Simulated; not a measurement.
# CHCl2FSi at 4 levels of theory: results, times and hardware

CHCl2FSi (SMILES F[Si](Cl)=CCl) has 6 atoms, and is taken here as neutral and with spin multiplicity 1. A run at the MP2/def2-TZVPP level (202 basis functions) finished in 4.8 s, on 1 thread of an Intel Xeon 6975P-C (Granite Rapids). Every run below took under ten seconds.

Neighbour distances include: Si–Cl 2.03 Å, C–Cl 1.73 Å, Si–F 1.61 Å, Si–C 1.70 Å. Single points, run with an electronic-structure code. Each one ran with 1 thread of an Intel Xeon 6975P-C (Granite Rapids).

| Method | Basis | Energy (hartree) | Correlation energy (hartree) | HOMO–LUMO gap (eV) | Dipole (D) | Wall time | Notes |
| --- | --- | --- | --- | --- | --- | --- | --- |
| PBE0 | def2-TZVPD (221 functions) | −1348.02369 | – | 4.80 | 1.85 | 8.4 s | also forces |
| MP2 | def2-TZVPP (202 functions) | −1346.85221 | −0.89668 | – | – | 4.8 s | 17 frozen orbitals |
| CCSD(T) | def2-SVP (87 functions) | −1346.07994 | −0.72734 | – | – | 3.9 s | 17 frozen orbitals |

No ratio to PBE0/def2-TZVPD is drawn for MP2/def2-TZVPP or CCSD(T)/def2-SVP, since the runs differ in settings.

Another geometry was used too. Neighbour distances include: Si–Cl 1.97 Å, C–Cl 1.75 Å, Si–F 1.61 Å, Si–C 1.76 Å. Single point, run with an electronic-structure code. Settings: def2-SVP (87 functions); no search from other starts. r²SCAN-D4 took 1.3 s on 1 thread of an Intel Xeon 6975P-C (Granite Rapids). Result: energy −1347.83765 hartree, HOMO–LUMO gap 3.15 eV.

The MP2/def2-TZVPP run was launched with `dft run input.yaml --threads 1 --pin off --max-ram 2610MiB --events-out events.jsonl --progress --plain --runs-dir runs`.

Times are wall-clock times, each measured once on a shared host, where other jobs can slow it. The times of the program are those of a development build of December 2026. Unless noted, its times include a search for a lower state from other starts. The results hold for the settings shown, and need not be converged.
